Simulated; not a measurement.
# Timings for C4H5F2NSi: r²SCAN, CCSD(T) and more

C4H5F2NSi (SMILES F[SiH2]n1ccc(F)c1) has 13 atoms, and is taken here as neutral and with spin multiplicity 1. A run at the CCSD(T)/def2-SVP level (141 basis functions) took 29 s, on 4 threads of an Arm Neoverse V1. Every run below took under a minute.

Neighbour distances include: Si–F 1.63 Å, Si–N 1.76 Å, C–F 1.34 Å, C–N 1.39 to 1.40 Å. Single points, run with an electronic-structure code. Each one ran with 4 threads of an Arm Neoverse V1.
- MP2 (def2-TZVPP, 329 functions; 12 frozen orbitals): 9.6 s; energy −698.32929 hartree, correlation energy −1.44902 hartree
- CCSD(T) (def2-SVP, 141 functions; 12 frozen orbitals): 29 s; energy −697.51341 hartree, correlation energy −1.22649 hartree

No ratio is drawn from the two times, since the runs differ in settings.

Another geometry was used too. Neighbour distances include: Si–F 1.60 Å, Si–N 1.74 Å, C–F 1.34 Å, C–N 1.37 Å. Single point, run with an electronic-structure code. Settings: def2-SVP (141 functions); no search from other starts. r²SCAN-D4 took 1.9 s on 4 threads of an Arm Neoverse V1. Result: energy −698.78556 hartree.

The CCSD(T)/def2-SVP run was launched with `dft run input.yaml --threads 4 --pin off --max-ram 7830MiB --events-out events.jsonl --progress --plain --runs-dir runs`.

Each time is the wall time of a single run on a shared host, where other jobs can slow it. The times of the program are those of a development build of December 2026. Unless noted, its times include a search for a lower state from other starts. The results hold for the settings shown, and need not be converged.
